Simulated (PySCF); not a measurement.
C5H10OSe: results and run times by method

C5H10OSe (SMILES CCOCC(C)=[Se]) has 17 atoms, and is taken here as neutral and with spin multiplicity 1. An NMR calculation at the B3LYP/pcSseg-1 level (193 basis functions) finished in 44 s in PySCF, on 1 thread of an Arm Neoverse N1. Every run below took under a minute.

Neighbour distances: C–Se 1.77 Å, C–O 1.40 to 1.41 Å, C–C 1.48 to 1.53 Å, C–H 1.09 to 1.10 Å. NMR calculations, run with PySCF 2.14.0 (with in-house routines). Settings: density fitting. Hardware for each run: 1 thread of an Arm Neoverse N1.

Method  Basis                     Mean C shielding (ppm)  Mean H shielding (ppm)  HOMO–LUMO gap (eV)  Wall time  Notes
BLYP    cc-pVDZ (161 functions)   92.7                    28.52                   1.88                57 s
B3LYP   pcSseg-1 (193 functions)  75.5                    28.56                   3.49                44 s
PBE0    pcSseg-1 (193 functions)  82.1                    28.45                   3.92                57 s       also field gradients and a triplet excitation

No ratio to BLYP/cc-pVDZ is drawn for B3LYP/pcSseg-1 or PBE0/pcSseg-1, since the runs differ in settings.

Each time is the wall time of a single run on a host shared with other jobs, which makes it rough. The results hold for the settings shown, and need not be converged.
